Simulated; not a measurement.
# C2H2Al at 2 levels of theory: results, times and hardware

C2H2Al (SMILES C=[C+][Al]) has 5 atoms, and is taken here with a charge of +1 and with spin multiplicity 3, which need not be its ground state. A run at the r²SCAN-D4/def2-SVP level (56 basis functions) needed 4.2 s, on 1 thread of an AMD EPYC (Zen 3).

Neighbour distances: Al–C 1.89 Å, C–C 1.29 Å, C–H 1.09 Å. Single points, run with an electronic-structure code. Settings: unrestricted. Each run used 1 thread of an AMD EPYC (Zen 3).
- r²SCAN-D4 (def2-SVP, 56 functions; no search from other starts): 4.2 s; energy −319.22586 hartree
- HF (STO-3G, 21 functions): 0.46 s; energy −314.71248 hartree

No ratio is drawn from the two times, since the runs differ in settings. ⟨S²⟩ of the unrestricted determinant reaches 2.40, against 2.00 for a pure spin state.

The r²SCAN-D4/def2-SVP run was launched with `dft run input.yaml --threads 1 --pin off --max-ram 2610MiB --events-out events.jsonl --progress --plain --runs-dir runs`.

Each time is the wall time of a single run on a shared host, where other jobs can slow it. The times of the program are those of a development build of December 2026. Unless noted, its times include a search for a lower state from other starts. The results hold for the settings shown, and need not be converged.
